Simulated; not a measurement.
# The cost of calculations on C5H8N2O

C5H8N2O (SMILES N=CC1CCNC1=O) has 16 atoms, and is taken here as neutral and with spin multiplicity 3, which need not be its ground state. A run at the PBE0/def2-SVPD level (227 basis functions) needed 48 s, on 2 threads of an Intel Xeon Platinum 8259CL (Cascade Lake). Every run below took under a minute.

Neighbour distances include: C–O 1.21 Å, C–N 1.27 to 1.45 Å, C–C 1.51 to 1.55 Å, N–H 1.01 to 1.03 Å. Single point, computed with an electronic-structure code. Settings: def2-SVPD (227 functions); unrestricted. PBE0 took 48 s on 2 threads of an Intel Xeon Platinum 8259CL (Cascade Lake). Result: energy −379.22894 hartree.

Another geometry was used too. Neighbour distances include: C–O 1.21 Å, C–N 1.26 to 1.44 Å, C–C 1.50 to 1.54 Å, N–H 1.01 to 1.02 Å. Single point, computed with an electronic-structure code. Settings: def2-SVP (152 functions); unrestricted; no search from other starts. r²SCAN-D4 took 8.1 s on 2 threads of an Intel Xeon Platinum 8259CL (Cascade Lake). Result: energy −379.42506 hartree.

The PBE0/def2-SVPD run was launched with `dft run input.yaml --threads 2 --pin off --max-ram 5220MiB --events-out events.jsonl --progress --plain --runs-dir runs`.

Times are wall-clock times, each measured once on a host shared with other jobs, which makes it rough. The times of the program are those of a development build of December 2026. Unless noted, its times include a search for a lower state from other starts. Results belong to these settings; their convergence is not shown here.
